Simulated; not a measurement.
# The cost of calculations on Si2H7OCl

Si2H7OCl has 11 atoms, and is taken here as neutral and with spin multiplicity 1. A geometry optimisation at the B3LYP-D4/def2-SVP level (103 basis functions) took 44 s, on 2 threads of an Arm Neoverse V2. Every run below took under a minute.

Neighbour distances at the start: Si–O 1.65 to 1.66 Å, Cl–H 1.33 Å, Si–H 1.48 to 1.49 Å. No bond of normal length joins Si2H6O and HCl, which come within 1.86 Å. Geometry optimisation, run with an electronic-structure code. Settings: def2-SVP (103 functions). B3LYP-D4 took 44 s on 2 threads of an Arm Neoverse V2. Result: energy −1118.36565 hartree, dipole 1.21 D.

Neighbour distances at the start: Si–O 1.69 Å, Cl–H 1.34 Å, Si–H 1.50 to 1.51 Å. No bond of normal length joins Si2H6O and HCl, which come within 2.20 Å. Geometry optimisation, computed with an electronic-structure code. Settings: def2-SVP (103 functions). revPBE-D4 took 27 s on 2 threads of an AMD EPYC 7R43 (Zen 3). Result: energy −1118.07495 hartree, dipole 2.92 D.

The B3LYP-D4 run was launched with `dft run input.yaml --threads 2 --pin off --max-ram 3072MiB --backend cpu --events-out ev --progress --plain --runs-dir out`.

Each time is the wall time of a single run on a shared host, where other jobs can slow it. The times of the program are those of a development build of December 2026. Unless noted, its times include a search for a lower state from other starts. The results hold for the settings shown, and need not be converged.
